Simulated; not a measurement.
# Timings for Ga31HO48: PBE and r²SCAN

The system is a supercell of composition Ga31HO48 with a charge of −1 per cell. A run at the r²SCAN level (80 atoms, 1×1×1 k mesh) finished in 23 s, on 8 threads of an Intel Xeon 6975P-C (Granite Rapids). Every run below took under a minute.

Cell: 80 atoms, edges of 10.798 Å, angles of 55.9°, 10.06 Å³ per atom. Single points with forces, computed with an electronic-structure code. Settings: a 1×1×1 k mesh; spin-polarised; total moment held. Each run used 8 threads of an Intel Xeon 6975P-C (Granite Rapids).

| Method | Basis | Gap (eV) | Largest force (eV/Å) | Net moment (μB) | Wall time | Notes |
| --- | --- | --- | --- | --- | --- | --- |
| PBE | PAW (an earlier set), 420 eV | 0.07 | 0.045 | 1.00 | 9.2 s | started from an earlier run |
| r²SCAN | PAW (an earlier set), 500 eV | 0.12 | 0.414 | 1.00 | 23 s |  |

No ratio is drawn from the two times, since the runs differ in settings.

The r²SCAN run was launched with `dft run input.yaml --threads 8 --pin off --max-ram 19783MiB --backend cpu --events-out ev --progress --plain --runs-dir out`.

Times are wall-clock times, each measured once on a host shared with other jobs, which makes it rough. The program was a development build of December 2026, and later builds may differ in speed. With spin, its times can include a search for a lower state. Gaps lie between the cell's highest filled and lowest empty level on the k mesh. The 1×1×1 mesh is coarse, and a denser one would cost more. The results hold for the settings shown, and need not be converged.
